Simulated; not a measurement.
# Timings for Zr2TiAl9: PBEsol and r²SCAN

The system is a crystal of composition Zr2TiAl9. A relaxation of cell and atoms at the r²SCAN level (12 atoms, 6×6×6 k mesh) needed 87 s, on 2 threads of an Arm Neoverse V2.

Starting cell: 12 atoms, space group P-3m1, edges of 5.716, 5.716 and 7.000 Å, angles of 90°, 90° and 120°, 16.51 Å³ per atom. Relaxation of cell and atoms, run with an electronic-structure code. Settings: plane waves to 500 eV with PAW; a 6×6×6 k mesh; no spin polarisation. r²SCAN took 87 s on 2 threads of an Arm Neoverse V2. Result: relaxed volume 16.55 Å³/atom, no gap.

Starting cell: 12 atoms, space group P-3m1, edges of 5.699, 5.699 and 6.980 Å, angles of 90°, 90° and 120°, 16.36 Å³ per atom. Relaxation of cell and atoms, computed with an electronic-structure code. Settings: plane waves to 420 eV with PAW; a 6×6×6 k mesh; no spin polarisation. PBEsol took 22 s on 2 threads of an Intel Xeon 6975P-C (Granite Rapids). Result: relaxed volume 16.41 Å³/atom, no gap.

The r²SCAN run was launched with `dft run input.yaml --threads 2 --pin off --max-ram 5120MiB --backend cpu --events-out ev --progress --plain --runs-dir out`.

Each time is the wall time of a single run on a shared host, where other jobs can slow it. The times of the program are those of a development build of December 2026. Results belong to these settings; their convergence is not shown here.
